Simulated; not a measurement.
# C3H6BNSSi at 4 levels of theory: results, times and hardware

C3H6BNSSi (SMILES Bc1cnc([SiH3])s1) has 13 atoms, and is taken here as neutral and with spin multiplicity 1. A run at the CCSD(T)/def2-SVP level (136 basis functions) needed 10 s, on 2 threads of an Intel Xeon 6975P-C (Granite Rapids).

Neighbour distances include: C–S 1.74 to 1.75 Å, Si–C 1.89 Å, C–N 1.32 to 1.35 Å, C–C 1.39 Å. Single points, run with an electronic-structure code. Each one ran with 2 threads of an Intel Xeon 6975P-C (Granite Rapids).
- PBE0 (def2-SVPD, 199 functions; also forces): 5.1 s; energy −884.34546 hartree, HOMO–LUMO gap 5.22 eV, dipole 0.81 D
- MP2 (def2-TZVPP, 323 functions; 15 frozen orbitals): 9.0 s; energy −883.83042 hartree, correlation energy −1.06760 hartree
- CCSD(T) (def2-SVP, 136 functions; 15 frozen orbitals): 10 s; energy −883.25908 hartree, correlation energy −0.95858 hartree

No ratio to PBE0/def2-SVPD is drawn for MP2/def2-TZVPP or CCSD(T)/def2-SVP, since the runs differ in settings.

Another geometry was used too. Neighbour distances include: C–S 1.74 to 1.75 Å, Si–C 1.88 Å, C–N 1.30 to 1.34 Å, C–C 1.38 Å. Single point, computed with an electronic-structure code. Settings: def2-SVP (136 functions); no search from other starts. r²SCAN-D4 took 1.6 s on 2 threads of an Intel Xeon 6975P-C (Granite Rapids). Result: energy −884.65924 hartree, HOMO–LUMO gap 3.61 eV.

The CCSD(T)/def2-SVP run was launched with `dft run input.yaml --threads 2 --pin off --max-ram 5220MiB --events-out events.jsonl --progress --plain --runs-dir runs`.

Times are wall-clock times, each measured once on a host shared with other jobs, which makes it rough. The program was a development build of December 2026, and later builds may differ in speed. Unless noted, its times include a search for a lower state from other starts. The results hold for the settings shown, and need not be converged.
